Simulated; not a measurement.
# The cost of calculations on SiPNH4

SiPNH4 (SMILES [SiH3][N+]#[PH]) has 7 atoms, and is taken here with a charge of +1 and with spin multiplicity 2. A run at the r²SCAN-D4/def2-SVP level (70 basis functions) finished in 1.7 s, on 1 thread of an Intel Xeon 6975P-C (Granite Rapids). Every run below took under ten seconds.

Neighbour distances: P–N 1.52 Å, Si–N 1.74 Å, P–H 1.44 Å, Si–H 1.46 to 1.47 Å. Single points, computed with an electronic-structure code. Settings: unrestricted. Each one ran with 1 thread of an Intel Xeon 6975P-C (Granite Rapids).
- r²SCAN-D4 (def2-SVP, 70 functions; no search from other starts): 1.7 s; energy −687.32990 hartree
- HF (STO-3G, 27 functions): 0.16 s; energy −678.39018 hartree

No cost ratio is given, since the runs differ in settings. ⟨S²⟩ of the unrestricted determinant reaches 1.16, against 0.75 for a pure spin state.

The r²SCAN-D4/def2-SVP run was launched with `dft run input.yaml --threads 1 --pin off --max-ram 2610MiB --events-out events.jsonl --progress --plain --runs-dir runs`.

Times are wall-clock times, each measured once on a shared host, where other jobs can slow it. The program was a development build of December 2026, and later builds may differ in speed. Unless noted, its times include a search for a lower state from other starts. Results belong to these settings; their convergence is not shown here.
